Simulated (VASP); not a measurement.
# The cost of calculations on YbB

The system is a crystal of composition YbB. A run at the r²SCAN level (2 atoms, 12×12×12 k mesh) finished in 7.9 min in VASP, with 1 MPI rank on an Intel Xeon. Every run below took under ten minutes.

Cell: 2 atoms, space group Fm-3m, edges of 3.721 Å, angles of 60°, 18.22 Å³ per atom. Single points, computed with VASP 6.6.1. Settings: no spin polarisation. Each one ran with 1 MPI rank on an Intel Xeon.

| Method | Basis | k mesh | Gap (eV) | Pressure (GPa) | Wall time | Notes |
| --- | --- | --- | --- | --- | --- | --- |
| PBE | PAW (B, Yb), 520 eV | 6×6×6 | none | 0.5 | 30 s | also fields on a grid |
| r²SCAN | PAW (B, Yb), 800 eV | 12×12×12 | none | 0.0 | 7.9 min |  |

No cost ratio is given, since the runs differ in settings. The time of r²SCAN includes a first step with PBE, which took 3.3 min.

Each step of the r²SCAN run was launched with `mpirun -np 1 vasp_std > vasp.out`.

Each time is the wall time of a single run on a shared host, where other jobs can slow it. Results belong to these settings; their convergence is not shown here.
